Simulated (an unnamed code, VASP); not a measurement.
# The cost of calculations on Zn7Si14S7

The system is an interface cell of composition Zn7Si14S7. A run at the HSE06 level (28 atoms, 4×3×1 k mesh) finished in 26 s in the unnamed code, on one NVIDIA GB300 GPU and 8 threads of an Arm Neoverse V2.

Cell: 28 atoms, edges of 3.787, 5.356 and 26.853 Å, angles of 90°. Single point with forces, populations and analysis of states, computed with the unnamed code. Settings: plane waves to 420 eV with PAW; a 4×3×1 k mesh; no spin polarisation. HSE06 took 26 s on one NVIDIA GB300 GPU and 8 threads of an Arm Neoverse V2. Result: gap 1.38 eV, largest force 0.263 eV/Å.

The cell is the same as above. Single point with forces and stress, computed with VASP 6.6.1. Settings: plane waves to 400 eV with PAW (S, Si, Zn); a 6×4×1 k mesh; no spin polarisation; PBEsol. Result: gap 0.67 eV, largest force 0.019 eV/Å.

The HSE06 run was launched with `dft run in.yaml --threads 8 --pin off --max-ram 118750MiB --runs-dir r --events-out ev --progress --plain --backend cuda --devices 0,`.

Times are wall-clock times, each measured once on a host shared with other jobs, which makes it rough. Other jobs may have used the GPU too. The unnamed code was a development build of December 2026, and later builds may differ in speed. Gaps lie between the cell's highest filled and lowest empty level on the k mesh. The results hold for the settings shown, and need not be converged.
